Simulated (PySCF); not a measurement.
# The cost of calculations on C6H9BS

C6H9BS (SMILES CB(C)c1ccsc1) has 17 atoms, and is taken here as neutral and with spin multiplicity 1. A TDDFT calculation at the PBE0/def2-SVPD level (239 basis functions) finished in 55 s in PySCF, on 1 thread of an Intel Xeon Platinum 8223CL. Every run below took under a minute.

Neighbour distances: C–S 1.71 to 1.72 Å, C–C 1.35 to 1.43 Å, B–C 1.55 to 1.58 Å, C–H 1.07 to 1.09 Å. TDDFT calculation with polarisability, run with PySCF 2.14.0 (with in-house routines). Settings: def2-SVPD (239 functions); density fitting. PBE0 (6 singlets and 2 triplets) took 55 s on 1 thread of an Intel Xeon Platinum 8223CL. Result: lowest singlet excitation 4.91 eV, HOMO–LUMO gap 5.75 eV.

Another geometry was used too. Neighbour distances: C–S 1.71 to 1.72 Å, C–C 1.37 to 1.44 Å, B–C 1.56 to 1.58 Å, C–H 1.09 to 1.11 Å. Single point, run with PySCF 2.14.0 (with in-house routines). Settings: ma-def2-SVP (193 functions); density fitting; continuum solvent, diethylether. ωB97X-D3(BJ) took 9.0 s on 1 thread of an Arm Neoverse V2. Result: energy −656.96891 hartree, HOMO–LUMO gap 10.10 eV, dipole 0.31 D.

Each time is the wall time of a single run on a host shared with other jobs, which makes it rough. The results hold for the settings shown, and need not be converged.
